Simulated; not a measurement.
SeCl2 at 7 levels of theory: results, times and hardware

SeCl2 has 3 atoms, and is taken here with a charge of +1 and with spin multiplicity 2. A run at the CCSD(T)/def2-TZVPP level (132 basis functions) needed 15 s, on 4 threads of an Arm Neoverse V2, building on an earlier run. Every run below took under a minute.

Neighbour distances: Se–Cl 2.15 Å. Single points, run with an electronic-structure code. Settings: def2-TZVPP (132 functions); unrestricted.

Method     Energy (hartree)  Correlation energy (hartree)  Wall time  Hardware                                            Notes
PBE-D4     −3320.93530       –                             2.2 s      2 threads, AMD EPYC 7R13 (Zen 3)
r²SCAN-D4  −3321.58062       –                             5.5 s      2 threads, AMD EPYC 7R13 (Zen 3)
B3LYP-D4   −3321.71799       –                             3.3 s      2 threads, AMD EPYC 7R13 (Zen 3)
PBE0-D4    −3321.06584       –                             4.0 s      2 threads, AMD EPYC 7R13 (Zen 3)
ωB97M-V    −3321.46589       –                             9.0 s      2 threads, AMD EPYC 7R13 (Zen 3)
B2PLYP     −3321.01020       –                             5.0 s      2 threads, AMD EPYC 7R13 (Zen 3)                    19 frozen orbitals
CCSD(T)    −3319.23140       −0.68708                      15 s       4 threads, Arm Neoverse V2                          19 frozen orbitals; no search from other starts; started from an earlier run
CCSD(T)    −3319.23140       −0.68708                      7.5 s      1 × NVIDIA H100 + 2 threads, AMD EPYC 7R13 (Zen 3)  19 frozen orbitals

No ratio to PBE-D4 is drawn for the higher levels, because of different hardware or settings or searches for a lower state. A busy host probably lengthened the run of CCSD(T) (GPU).

The CCSD(T) (CPU) run was launched with:
    dft run in.yaml --threads 4 --pin off --events-out ev --progress --plain --max-ram 3916MiB

Times are wall-clock times, each measured once on a host shared with other jobs, which makes it rough. Other jobs may have used the GPU too. The times of the program are those of a development build of December 2026. Unless noted, its times include a search for a lower state from other starts. The results hold for the settings shown, and need not be converged.
